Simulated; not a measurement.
What r²SCAN and CCSD(T) cost for CH5AlSSi

CH5AlSSi has 9 atoms, and is taken here as neutral and with spin multiplicity 1. A run at the CCSD(T)/def2-SVP level (93 basis functions) needed 14 s, on 2 threads of an Intel Xeon at 2.5 GHz (Skylake/Cascade Lake). Every run below took under a minute.

Neighbour distances include: Si–S 2.19 Å, Al–S 2.20 Å, Al–Si 2.71 Å, Si–C 1.89 Å. Single points, run with an electronic-structure code. Hardware for each run: 2 threads of an Intel Xeon at 2.5 GHz (Skylake/Cascade Lake).

Method   Basis                       Energy (hartree)  Correlation energy (hartree)  HOMO–LUMO gap (eV)  Dipole (D)  Wall time  Notes
PBE0     def2-TZVPD (214 functions)  −970.91849        –                             6.25                2.13        26 s       also forces
MP2      def2-TZVPP (227 functions)  −969.82116        −0.54210                      –                   –           19 s       16 frozen orbitals
CCSD(T)  def2-SVP (93 functions)     −969.39797        −0.48981                      –                   –           14 s       16 frozen orbitals

No ratio to PBE0/def2-TZVPD is drawn for MP2/def2-TZVPP or CCSD(T)/def2-SVP, since the runs differ in settings.

Another geometry was used too. Neighbour distances include: Si–S 2.19 Å, Al–S 2.21 Å, Al–Si 2.75 Å, Si–C 1.93 Å. Single point, run with an electronic-structure code. Settings: def2-SVP (93 functions); no search from other starts. r²SCAN-D4 took 5.4 s on 2 threads of an Intel Xeon at 2.5 GHz (Skylake/Cascade Lake). Result: energy −970.86903 hartree.

The CCSD(T)/def2-SVP run was launched with:
    dft run input.yaml --threads 2 --pin off --max-ram 4350MiB --events-out events.jsonl --progress --plain --runs-dir runs

Each time is the wall time of a single run on a shared host, where other jobs can slow it. The times of the program are those of a development build of December 2026. Unless noted, its times include a search for a lower state from other starts. Results belong to these settings; their convergence is not shown here.
